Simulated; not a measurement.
# NaBS: results and run times by method

NaBS (SMILES B#[S][Na]) has 3 atoms, and is taken here as neutral and with spin multiplicity 1. A run at the r²SCAN-D4/def2-SVP level (47 basis functions) took 1.6 s, on 1 thread of an Arm Neoverse V1. Every run below took under ten seconds.

Neighbour distances: Na–S 2.48 Å, B–S 1.63 Å. Single points, run with an electronic-structure code. Hardware for each run: 1 thread of an Arm Neoverse V1.

| Method | Basis | Energy (hartree) | Wall time | Notes |
| --- | --- | --- | --- | --- |
| r²SCAN-D4 | def2-SVP (47 functions) | −585.02043 | 1.6 s | no search from other starts |
| HF | STO-3G (23 functions) | −577.29488 | 0.10 s |  |

No cost ratio is given, since the runs differ in settings.

The r²SCAN-D4/def2-SVP run was launched with `dft run input.yaml --threads 1 --pin off --max-ram 2610MiB --events-out events.jsonl --progress --plain --runs-dir runs`.

Each time is the wall time of a single run on a host shared with other jobs, which makes it rough. The times of the program are those of a development build of December 2026. Unless noted, its times include a search for a lower state from other starts. The results hold for the settings shown, and need not be converged.
